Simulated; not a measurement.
# Ba2NH at 2 levels of theory: results, times and hardware

The system is a crystal of composition Ba2NH. A relaxation of cell and atoms at the r²SCAN level (8 atoms, 6×6×1 k mesh) needed 70 s, on 1 thread of a virtual AMD Turin (Zen 5). Every run below took under five minutes.

Starting cell: 8 atoms, space group P6_3/mmc, edges of 3.633, 3.633 and 16.260 Å, angles of 90°, 90° and 120°, 23.24 Å³ per atom. Relaxations of cell and atoms, run with an electronic-structure code. Settings: a 6×6×1 k mesh; no spin polarisation.
- PBE (plane waves to 420 eV with PAW): 39 s on 1 thread of an Arm Neoverse V2; relaxed volume 24.46 Å³/atom, gap 1.11 eV
- r²SCAN (plane waves to 500 eV with PAW): 70 s on 1 thread of a virtual AMD Turin (Zen 5); relaxed volume 24.30 Å³/atom, gap 1.33 eV

No cost ratio is given, since the runs differ in hardware and settings.

The r²SCAN run was launched with `dft run input.yaml --threads 1 --pin off --max-ram 3072MiB --backend cpu --events-out ev --progress --plain --runs-dir out`.

Each time is the wall time of a single run on a shared host, where other jobs can slow it. The times of the program are those of a development build of December 2026. Gaps are read on the k mesh, which can miss the band edges. Results belong to these settings; their convergence is not shown here.
